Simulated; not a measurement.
# Timings for SiF3: PBE, RPA@PBE and more

SiF3 has 4 atoms, and is taken here with a charge of +1 and with spin multiplicity 3, which need not be its ground state. A run at the RPA@PBE/cc-pVDZ level (60 basis functions) took 9.0 s, on 1 thread of an AMD EPYC 7R13 (Zen 3). Every run below took under a minute.

Neighbour distances: Si–F 1.58 Å. Single points, computed with an electronic-structure code. Settings: cc-pVDZ (60 functions); unrestricted. Hardware for each run: 1 thread of an AMD EPYC 7R13 (Zen 3).

| Method | Energy (hartree) | Correlation energy (hartree) | Wall time | Notes |
| --- | --- | --- | --- | --- |
| PBE | −588.18365 | – | 5.5 s |  |
| r²SCAN | −588.45711 | – | 14 s | also forces |
| HF | −586.83359 | – | 3.8 s |  |
| B3LYP | −588.60237 | – | 2.1 s |  |
| PBE0 | −588.17852 | – | 2.7 s | also forces |
| ωB97M-V | −588.48742 | – | 18 s | also forces |
| B2PLYP | −588.24065 | – | 33 s | 8 frozen orbitals |
| RPA@PBE | −587.74728 | −1.01590 | 9.0 s | 8 frozen orbitals |

No ratio to PBE is drawn for the higher levels, because of different settings or searches for a lower state.

The RPA@PBE run was launched with `dft run in.yaml --threads 1 --pin off --events-out ev --progress --plain --max-ram 4096MiB --backend cpu`.

Each time is the wall time of a single run on a shared host, where other jobs can slow it. The program was a development build of December 2026, and later builds may differ in speed. Unless noted, its times include a search for a lower state from other starts. The results hold for the settings shown, and need not be converged.
